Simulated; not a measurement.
# CH5GaO at 12 levels of theory: results, times and hardware

CH5GaO has 8 atoms, and is taken here as neutral and with spin multiplicity 1. A run at the CCSD(T)/def2-TZVPP level (180 basis functions) needed 63 s, on 2 threads of an Arm Neoverse V1. Every run below took under five minutes.

Neighbour distances include: Ga–O 2.30 Å, C–O 1.42 Å, Ga–H 1.69 Å, O–H 0.96 Å. Single points, computed with an electronic-structure code. Hardware for each run: 2 threads of an Arm Neoverse V1.

| Method | Basis | Energy (hartree) | Correlation energy (hartree) | HOMO–LUMO gap (eV) | Wall time | Notes |
| --- | --- | --- | --- | --- | --- | --- |
| BLYP-D4 | def2-TZVPP (180 functions) | −2041.24994 | – | – | 2.0 s |  |
| PBE-D4 | def2-TZVPP (180 functions) | −2040.77326 | – | – | 2.0 s |  |
| B97M-V | def2-TZVPP (180 functions) | −2040.80912 | – | – | 11 s |  |
| r²SCAN-D4 | def2-TZVPP (180 functions) | −2041.12202 | – | – | 4.4 s |  |
| HF | STO-3G (33 functions) | −2014.93619 | – | – | 0.55 s |  |
| B3LYP-D4 | def2-TZVPP (180 functions) | −2041.27166 | – | – | 2.8 s |  |
| PBE0-D4 | def2-TZVPP (180 functions) | −2040.81738 | – | 4.20 | 2.9 s |  |
| ωB97M-V | def2-TZVPP (180 functions) | −2041.04362 | – | – | 9.5 s |  |
| B2PLYP | def2-TZVPP (180 functions) | −2040.74674 | – | – | 5.5 s | 11 frozen orbitals |
| MP2 | def2-QZVPP (353 functions) | −2039.86925 | −0.92030 | – | 23 s | 11 frozen orbitals |
| RPA@PBE | def2-TZVPP (180 functions) | −2039.89439 | −1.04035 | – | 4.8 s | 11 frozen orbitals |
| CCSD(T) | def2-TZVPP (180 functions) | −2039.59287 | −0.68980 | – | 63 s | 11 frozen orbitals |

On like hardware and at like settings, B2PLYP/def2-TZVPP took about 2.8 times as long as PBE-D4/def2-TZVPP, RPA@PBE/def2-TZVPP about 2.5 times and CCSD(T)/def2-TZVPP about 32 times. No ratio to PBE-D4/def2-TZVPP is drawn for MP2/def2-QZVPP, since the runs differ in settings.

The CCSD(T)/def2-TZVPP run was launched with `dft run in.yaml --threads 2 --pin off --events-out ev --progress --plain --max-ram 4352MiB`.

Times are wall-clock times, each measured once on a host shared with other jobs, which makes it rough. The program was a development build of December 2026, and later builds may differ in speed. Unless noted, its times include a search for a lower state from other starts. Results belong to these settings; their convergence is not shown here.
